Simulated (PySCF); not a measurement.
# B3H2O3Br: results and run times by method

B3H2O3Br (SMILES BrB1OBOBO1) has 9 atoms, and is taken here as neutral and with spin multiplicity 1. A TDDFT calculation at the PBE0/def2-SVPD level (186 basis functions) took 23 s in PySCF, on 1 thread of an Arm Neoverse V1.

Neighbour distances: B–Br 1.83 Å, B–O 1.36 to 1.42 Å, B–H 1.14 to 1.27 Å. TDDFT calculation with polarisability and fields on a grid, computed with PySCF 2.14.0 (with in-house routines). Settings: def2-SVPD (186 functions); density fitting. ωB97X-D (5 singlets and 2 triplets) took 30 s on 1 thread of an Arm Neoverse V1. Result: lowest singlet excitation 6.78 eV, HOMO–LUMO gap 11.53 eV.

Another geometry was used too. Neighbour distances: B–Br 1.86 Å, B–O 1.36 Å, B–H 1.17 Å. TDDFT calculation with polarisability, run with PySCF 2.14.0 (with in-house routines). Settings: def2-SVPD (186 functions); density fitting. PBE0 (6 singlets and 2 triplets) took 23 s on 1 thread of an Arm Neoverse V1. Result: lowest singlet excitation 6.51 eV, HOMO–LUMO gap 7.84 eV.

Times are wall-clock times, each measured once on a shared host, where other jobs can slow it. The results hold for the settings shown, and need not be converged.
